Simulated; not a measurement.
# C5H5ClO2: results and run times by method

C5H5ClO2 (SMILES COc1occc1Cl) has 13 atoms, and is taken here as neutral and with spin multiplicity 1. A run at the CCSD(T)/def2-SVP level (141 basis functions) took 74 s, on 2 threads of an Arm Neoverse V1. Every run below took under five minutes.

Neighbour distances: C–Cl 1.71 Å, C–O 1.32 to 1.41 Å, C–C 1.36 to 1.43 Å, C–H 1.09 to 1.10 Å. Single points, computed with an electronic-structure code. Each one ran with 2 threads of an Arm Neoverse V1.

| Method | Basis | Energy (hartree) | Correlation energy (hartree) | Wall time | Notes |
| --- | --- | --- | --- | --- | --- |
| MP2 | def2-TZVPP (329 functions) | −803.01530 | −1.44855 | 24 s | 12 frozen orbitals |
| CCSD(T) | def2-SVP (141 functions) | −802.25419 | −1.24149 | 74 s | 12 frozen orbitals |

No cost ratio is given, since the runs differ in settings.

Another geometry was used too. Neighbour distances: C–Cl 1.71 Å, C–O 1.34 to 1.42 Å, C–C 1.36 to 1.42 Å, C–H 1.07 to 1.09 Å. Single point, run with an electronic-structure code. Settings: def2-SVP (141 functions); no search from other starts. r²SCAN-D4 took 4.2 s on 2 threads of an Arm Neoverse V1. Result: energy −803.52665 hartree, HOMO–LUMO gap 4.71 eV.

The CCSD(T)/def2-SVP run was launched with `dft run input.yaml --threads 2 --pin off --max-ram 5220MiB --events-out events.jsonl --progress --plain --runs-dir runs`.

Each time is the wall time of a single run on a host shared with other jobs, which makes it rough. The times of the program are those of a development build of December 2026. Unless noted, its times include a search for a lower state from other starts. The results hold for the settings shown, and need not be converged.
